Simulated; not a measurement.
# How long does HSE06 take for LiB63P63?

The system is a supercell of composition LiB63P63 with a charge of −1 per cell. A run at the HSE06 level (127 atoms, 1×1×1 shifted k mesh) finished in 24 s, on one NVIDIA H100 GPU and 4 threads of an AMD EPYC 7R13 (Zen 3), building on an earlier run. Every run below took under a minute.

Cell: 127 atoms, edges of 12.864 Å, angles of 60°, 11.85 Å³ per atom. Single points with forces, run with an electronic-structure code. Settings: no spin polarisation. Each run used one NVIDIA H100 GPU and 4 threads of an AMD EPYC 7R13 (Zen 3).

| Method | Basis | k mesh | Gap (eV) | Largest force (eV/Å) | Wall time | Notes |
| --- | --- | --- | --- | --- | --- | --- |
| PBE | PAW (an earlier set), 420 eV | 2×2×2 shifted | 0.56 | 0.155 | 14 s | started from an earlier run; also populations and analysis of states |
| r²SCAN | PAW (an earlier set), 500 eV | 2×2×2 shifted | 0.62 | 0.128 | 5.9 s |  |
| HSE06 | PAW (an earlier set), 420 eV | 1×1×1 shifted | – | 0.308 | 24 s | started from an earlier run; also populations and analysis of states |

No ratio to PBE is drawn for r²SCAN or HSE06, since the runs differ in settings. At one k point in this cell, the results of HSE06 may be off.

Each time is the wall time of a single run on a host shared with other jobs, which makes it rough. Other jobs may have used the GPU too. The program was a development build of December 2026, and later builds may differ in speed. Gaps lie between the cell's highest filled and lowest empty level on the k mesh. Results belong to these settings; their convergence is not shown here.
